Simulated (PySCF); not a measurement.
# The cost of calculations on CH7B2FN2

CH7B2FN2 (SMILES BNB(F)NC) has 13 atoms, and is taken here as neutral and with spin multiplicity 1. An NMR calculation at the B3LYP/pcSseg-1 level (137 basis functions) finished in 11 s in PySCF, on 1 thread of an Arm Neoverse V1. Every run below took under a minute.

Neighbour distances include: B–F 1.34 Å, C–N 1.44 Å, B–N 1.40 to 1.45 Å, N–H 1.01 to 1.02 Å. NMR calculations, computed with PySCF 2.14.0 (with in-house routines). Settings: pcSseg-1 (137 functions); density fitting. Each run used 1 thread of an Arm Neoverse V1.

| Method | Mean C shielding (ppm) | Mean H shielding (ppm) | HOMO–LUMO gap (eV) | Wall time |
| --- | --- | --- | --- | --- |
| KT2 | 154.3 | 27.38 | 4.74 | 16 s |
| PBE | 151.5 | 27.30 | 4.65 | 16 s |
| B3LYP | 151.0 | 27.61 | 6.50 | 11 s |
| CAM-B3LYP | 155.3 | 27.56 | 9.44 | 14 s |
| PBE0 | 156.7 | 27.45 | 6.96 | 11 s |

With matching settings and hardware, PBE0 took about 0.67 times as long as PBE. A ratio under one can come from fewer iterations or a quieter host. No ratio to PBE is drawn for B3LYP, because of possibly different loads on the hosts.

Times are wall-clock times, each measured once on a host shared with other jobs, which makes it rough. The results hold for the settings shown, and need not be converged.
